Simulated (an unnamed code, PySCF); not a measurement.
The cost of calculations on Mg2

Mg2 has 2 atoms, and is taken here as neutral and with spin multiplicity 1. A run at the CCSD(T)/def2-QZVPP level (124 basis functions) needed 1.6 s in the unnamed code, on 2 threads of an AMD EPYC 9R45 (Zen 5).

No bond of normal length joins Mg and Mg, which come within 3.60 Å. Single points, run with the unnamed code. Hardware for each run: 2 threads of an AMD EPYC 9R45 (Zen 5).

Method   Basis                       Energy (hartree)  Correlation energy (hartree)  Wall time  Notes
LDA      def2-TZVPP                  −398.24547        –                             0.11 s
ωB97M-V  def2-TZVPP                  −400.11985        –                             0.60 s
B2PLYP   def2-TZVPP                  −400.00691        –                             0.26 s     2 frozen orbitals
CCSD(T)  def2-TZVPP                  −399.61749        −0.40900                      0.35 s     2 frozen orbitals
CCSD(T)  def2-QZVPP (124 functions)  −399.71230        −0.48798                      1.6 s      2 frozen orbitals

No ratio to LDA/def2-TZVPP is drawn for the higher levels, because of different settings or a very short run.

Another geometry was used too. No bond of normal length joins Mg and Mg, which come within 3.59 Å. NMR calculations, run with PySCF 2.14.0 (with in-house routines). Settings: density fitting. Hardware for each run: 1 thread of an Arm Neoverse V2.

Method  Basis                    HOMO–LUMO gap (eV)  Notes
PBE     pcSseg-2 (56 functions)  2.35
PBE0    pcSseg-1 (32 functions)  4.31                also field gradients and a triplet excitation

The CCSD(T)/def2-QZVPP run was launched with:
    dft run input.yaml --threads 2 --pin off --max-ram 5120MiB --backend cpu --events-out ev --progress --plain --runs-dir out

Each time is the wall time of a single run on a shared host, where other jobs can slow it. The times of the unnamed code are those of a development build of December 2026. Unless noted, its times include a search for a lower state from other starts. The results hold for the settings shown, and need not be converged.
